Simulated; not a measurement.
# How long does HSE06 take for Al47N48?

The system is a supercell of composition Al47N48. A run at the HSE06 level (95 atoms, 1×1×1 shifted k mesh) needed 81 s, on one NVIDIA H100 GPU and 4 threads of an AMD EPYC 7R13 (Zen 3), building on an earlier run. Every run below took under five minutes.

Cell: 95 atoms, edges of 10.843, 10.843 and 10.036 Å, angles of 90°, 90° and 120°, 10.76 Å³ per atom. Single points with forces, run with an electronic-structure code. Settings: spin-polarised; total moment held. Each one ran with one NVIDIA H100 GPU and 4 threads of an AMD EPYC 7R13 (Zen 3).
- PBE (plane waves to 420 eV with PAW; 2×2×2 shifted mesh; started from an earlier run; also populations, field gradients and analysis of states): 22 s; gap 0.52 eV, largest force 0.029 eV/Å, net moment 1.00 μB
- r²SCAN (plane waves to 500 eV with PAW; 1×1×1 shifted mesh): 6.8 s; gap 0.82 eV, largest force 0.203 eV/Å, net moment 1.00 μB
- HSE06 (plane waves to 420 eV with PAW; 1×1×1 shifted mesh; started from an earlier run; also populations, field gradients and analysis of states): 81 s; gap 1.24 eV, largest force 0.347 eV/Å, net moment 1.00 μB

No ratio to PBE is drawn for r²SCAN or HSE06, since the runs differ in settings.

Times are wall-clock times, each measured once on a host shared with other jobs, which makes it rough. Other jobs may have used the GPU too. The times of the program are those of a development build of December 2026. With spin, its times can include a search for a lower state. Gaps lie between the cell's highest filled and lowest empty level on the k mesh. Results belong to these settings; their convergence is not shown here.
